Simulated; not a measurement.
# SiNH6Br: results and run times by method

SiNH6Br has 9 atoms, and is taken here as neutral and with spin multiplicity 1. A run at the CCSD(T)/def2-TZVPP level (205 basis functions) finished in 54 s, on 4 threads of an Arm Neoverse V2.

Neighbour distances: Si–Br 2.71 Å, Si–N 1.71 Å, Si–H 1.47 to 1.76 Å, N–H 1.01 Å. No bond of normal length joins SiNH5Br and H, which come within 0.86 Å. The geometry comes from a search for a transition state. Single points, run with an electronic-structure code. Hardware for each run: 4 threads of an Arm Neoverse V2.

| Method | Basis | Energy (hartree) | Correlation energy (hartree) | HOMO–LUMO gap (eV) | Wall time | Notes |
| --- | --- | --- | --- | --- | --- | --- |
| LDA | def2-TZVPP (205 functions) | −2916.80491 | – | – | 0.80 s |  |
| PBE-D4 | def2-TZVPP (205 functions) | −2921.41334 | – | – | 1.2 s |  |
| B97M-V | def2-TZVPP (205 functions) | −2921.46817 | – | – | 6.5 s |  |
| r²SCAN-D4 | def2-TZVPP (205 functions) | −2921.94746 | – | – | 2.5 s |  |
| HF | STO-3G (38 functions) | −2887.33253 | – | – | 0.10 s |  |
| B3LYP-D4 | def2-TZVPP (205 functions) | −2922.08581 | – | – | 1.7 s |  |
| PBE0-D4 | def2-TZVPP (205 functions) | −2921.53555 | – | 6.41 | 1.8 s |  |
| ωB97M-V | def2-TZVPP (205 functions) | −2921.81186 | – | – | 4.8 s |  |
| PBE-QIDH | def2-TZVPP (205 functions) | −2921.12891 | – | – | 3.3 s | 15 frozen orbitals |
| MP2 | def2-QZVPP (396 functions) | −2920.35737 | −1.00872 | – | 11 s | 15 frozen orbitals |
| RPA@PBE | def2-TZVPP (205 functions) | −2920.32492 | −1.08696 | – | 2.6 s | 15 frozen orbitals |
| CCSD(T) | def2-TZVPP (205 functions) | −2920.00717 | −0.72065 | – | 54 s | 15 frozen orbitals |

On like hardware and at like settings, PBE-QIDH/def2-TZVPP took about 2.6 times as long as PBE-D4/def2-TZVPP, RPA@PBE/def2-TZVPP about 2.1 times and CCSD(T)/def2-TZVPP about 43 times. No ratio to PBE-D4/def2-TZVPP is drawn for MP2/def2-QZVPP, since the runs differ in settings.

The CCSD(T)/def2-TZVPP run was launched with `dft run in.yaml --threads 4 --pin off --events-out ev --progress --plain --max-ram 9574MiB`.

Each time is the wall time of a single run on a host shared with other jobs, which makes it rough. The times of the program are those of a development build of December 2026. Unless noted, its times include a search for a lower state from other starts. The results hold for the settings shown, and need not be converged.
